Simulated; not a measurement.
# The cost of calculations on NaLiH

NaLiH has 3 atoms, and is taken here as neutral and with spin multiplicity 2. A run at the CCSD(T)/def2-TZVPD level (60 basis functions) needed 16 s, on 1 thread of an Arm Neoverse V1. Every run below took under a minute.

Neighbour distances: Na–Li 3.33 Å, Na–H 2.08 Å. Single point with forces, run with an electronic-structure code. Settings: def2-TZVPD (60 functions); unrestricted. CCSD(T) took 16 s on 1 thread of an Arm Neoverse V1. Result: energy −170.06056 hartree, correlation energy −0.24146 hartree.

Another geometry was used too. Neighbour distances: Na–Li 2.88 Å, Na–H 1.74 Å. Single point with forces, computed with an electronic-structure code. Settings: def2-SVPD (38 functions); unrestricted. BHLYP-D4 took 2.5 s on 1 thread of an Arm Neoverse N1. Result: energy −170.25158 hartree, dipole 8.53 D.

The CCSD(T)/def2-TZVPD run was launched with `dft run input.yaml --threads 1 --pin off --max-ram 2560MiB --backend cpu --events-out ev --progress --plain --runs-dir out`.

Times are wall-clock times, each measured once on a host shared with other jobs, which makes it rough. The times of the program are those of a development build of December 2026. Unless noted, its times include a search for a lower state from other starts. The results hold for the settings shown, and need not be converged.
